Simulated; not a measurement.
# What PBE and CCSD(T) cost for B4H

B4H has 5 atoms, and is taken here with a charge of +1 and with spin multiplicity 3, which need not be its ground state. A run at the CCSD(T)/def2-TZVPP level (138 basis functions) needed 14 s, on 4 threads of an Arm Neoverse V1, building on an earlier run. Every run below took under a minute.

Neighbour distances: B–B 1.59 to 1.64 Å, B–H 1.18 Å. Single points, run with an electronic-structure code. Settings: unrestricted; no search from other starts; started from an earlier run. Each run used 4 threads of an Arm Neoverse V1.

| Method | Basis | Energy (hartree) | Correlation energy (hartree) | Wall time | Notes |
| --- | --- | --- | --- | --- | --- |
| PBE-D4 | def2-TZVP (130 functions) | −99.30495 | – | 1.0 s |  |
| B97M-V | def2-TZVP (130 functions) | −99.52047 | – | 2.9 s |  |
| r²SCAN-D4 | def2-TZVP (130 functions) | −99.40097 | – | 1.9 s |  |
| PBE0-D4 | def2-TZVP (130 functions) | −99.31621 | – | 1.1 s |  |
| r²SCANh-D4 | def2-TZVP (130 functions) | −99.39551 | – | 2.4 s |  |
| ωB97X-V | def2-TZVP (130 functions) | −99.41805 | – | 7.5 s |  |
| MP2 | def2-TZVP (130 functions) | −99.10829 | −0.30328 | 0.85 s | 4 frozen orbitals |
| RPA@PBE | def2-TZVP (130 functions) | −99.35781 | −0.59349 | 1.4 s | 4 frozen orbitals |
| CCSD(T) | def2-TZVPP (138 functions) | −99.17213 | −0.36692 | 14 s | 4 frozen orbitals |

No ratio to PBE-D4/def2-TZVP is drawn for the higher levels, because of different settings or a start from an earlier run. ⟨S²⟩ of the unrestricted determinant reaches 2.29, against 2.00 for a pure spin state. The T1 diagnostic reaches 0.068, so coupled cluster is less dependable here than usual.

The CCSD(T)/def2-TZVPP run was launched with `dft run in.yaml --threads 4 --pin off --events-out ev --progress --plain --max-ram 3916MiB`.

Each time is the wall time of a single run on a host shared with other jobs, which makes it rough. The times of the program are those of a development build of December 2026. The results hold for the settings shown, and need not be converged.
